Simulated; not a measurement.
How long does CCSD(T) take for C5H10?

C5H10 (SMILES C=C(C)CC) has 15 atoms, and is taken here as neutral and with spin multiplicity 1. A run at the CCSD(T)/def2-TZVPP level (295 basis functions) needed 15 min, on 4 threads of an Arm Neoverse V1.

Neighbour distances: C–C 1.33 to 1.53 Å, C–H 1.08 to 1.10 Å. Single points, computed with an electronic-structure code.

Method        Basis                       Energy (hartree)  Correlation energy (hartree)  HOMO–LUMO gap (eV)  Dipole (D)  Wall time  Hardware                    Notes
BLYP-D4       def2-TZVPP (295 functions)  −196.51489        –                             5.39                –           2.5 s      4 threads, Arm Neoverse V1
revPBE-D4     def2-TZVPP (295 functions)  −196.58039        –                             5.44                –           2.6 s      4 threads, Arm Neoverse V1
B97M-V        def2-TZVPP (295 functions)  −196.61608        –                             5.92                –           11 s       4 threads, Arm Neoverse V1
r²SCAN-D4     def2-TZVPP (295 functions)  −196.48316        –                             5.88                0.62        6.0 s      4 threads, Arm Neoverse V1  also forces
HF            cc-pVDZ (120 functions)     −195.15941        –                             14.03               –           6.3 s      1 thread, Arm Neoverse V2
CAM-B3LYP-D4  def2-TZVPP (295 functions)  −196.49886        –                             9.97                –           3.9 s      4 threads, Arm Neoverse V1
HSE06-D4      def2-TZVPP (295 functions)  −196.35556        –                             6.77                –           3.6 s      4 threads, Arm Neoverse V1
PBE0-D4       def2-TZVPP (295 functions)  −196.36890        –                             7.55                –           3.3 s      4 threads, Arm Neoverse V1
PBE-QIDH      def2-TZVPP (295 functions)  −196.33357        –                             –                   –           7.0 s      4 threads, Arm Neoverse V1  5 frozen orbitals
MP2           def2-QZVPP (585 functions)  −196.14079        −0.91201                      –                   –           38 s       4 threads, Arm Neoverse V1  5 frozen orbitals
RPA@PBE       def2-TZVPP (295 functions)  −196.62224        −1.44837                      –                   –           7.0 s      4 threads, Arm Neoverse V1  5 frozen orbitals
CCSD(T)       def2-TZVPP (295 functions)  −196.16913        −0.94953                      –                   –           15 min     4 threads, Arm Neoverse V1  5 frozen orbitals

On like hardware and at like settings, PBE-QIDH/def2-TZVPP took about 2.8 times as long as BLYP-D4/def2-TZVPP, RPA@PBE/def2-TZVPP about 2.8 times and CCSD(T)/def2-TZVPP about 360 times. No ratio to BLYP-D4/def2-TZVPP is drawn for r²SCAN-D4/def2-TZVPP or MP2/def2-QZVPP, since the runs differ in settings.

The CCSD(T)/def2-TZVPP run was launched with:
    dft run in.yaml --threads 4 --pin off --events-out ev --progress --plain --max-ram 10444MiB

Each time is the wall time of a single run on a shared host, where other jobs can slow it. The program was a development build of December 2026, and later builds may differ in speed. Unless noted, its times include a search for a lower state from other starts. Results belong to these settings; their convergence is not shown here.
